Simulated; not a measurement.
# The cost of calculations on C5H5ClF2

C5H5ClF2 (SMILES CC(F)C#CC(F)Cl) has 13 atoms, and is taken here as neutral and with spin multiplicity 1. A run at the r²SCAN-D4/def2-SVP level (141 basis functions) needed 1.8 s, on 4 threads of an Arm Neoverse V2. Every run below took under ten seconds.

Neighbour distances: C–Cl 1.80 Å, C–F 1.36 to 1.39 Å, C–C 1.20 to 1.52 Å, C–H 1.09 to 1.10 Å. Single points, run with an electronic-structure code. Each run used 4 threads of an Arm Neoverse V2.
- r²SCAN-D4 (def2-SVP, 141 functions; no search from other starts): 1.8 s; energy −852.66959 hartree
- HF (STO-3G, 49 functions): 0.18 s; energy −840.50370 hartree

No ratio is drawn from the two times, since the runs differ in settings.

The r²SCAN-D4/def2-SVP run was launched with `dft run input.yaml --threads 4 --pin off --max-ram 7830MiB --events-out events.jsonl --progress --plain --runs-dir runs`.

Each time is the wall time of a single run on a host shared with other jobs, which makes it rough. The program was a development build of December 2026, and later builds may differ in speed. Unless noted, its times include a search for a lower state from other starts. Results belong to these settings; their convergence is not shown here.
